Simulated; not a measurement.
The cost of calculations on CHFNa

CHFNa has 4 atoms, and is taken here as neutral and with spin multiplicity 2. A run at the CCSD(T)/def2-TZVPP level (108 basis functions) took 29 s, on 2 threads of an Arm Neoverse V2. Every run below took under five minutes.

Neighbour distances: Na–F 1.95 Å, Na–C 2.55 Å, C–H 1.11 Å. Single points, computed with an electronic-structure code. Settings: def2-TZVPP (108 functions); unrestricted. Hardware for each run: 2 threads of an Arm Neoverse V2.

Method     Energy (hartree)  Correlation energy (hartree)  Wall time  Notes
PBE-D4     −300.46851        –                             32 s
r²SCAN-D4  −300.63415        –                             3.7 min
B3LYP-D4   −300.75104        –                             59 s
PBE0-D4    −300.47548        –                             45 s
ωB97M-V    −300.67027        –                             87 s
CCSD(T)    −300.24437        −0.57648                      29 s       3 frozen orbitals

No ratio to PBE-D4 is drawn for the higher levels, because of different settings or searches for a lower state. ⟨S²⟩ of the unrestricted determinant reaches 0.99, against 0.75 for a pure spin state.

The CCSD(T) run was launched with:
    dft run in.yaml --threads 2 --pin off --events-out ev --progress --plain --max-ram 4352MiB

Each time is the wall time of a single run on a shared host, where other jobs can slow it. The times of the program are those of a development build of December 2026. Unless noted, its times include a search for a lower state from other starts. Results belong to these settings; their convergence is not shown here.
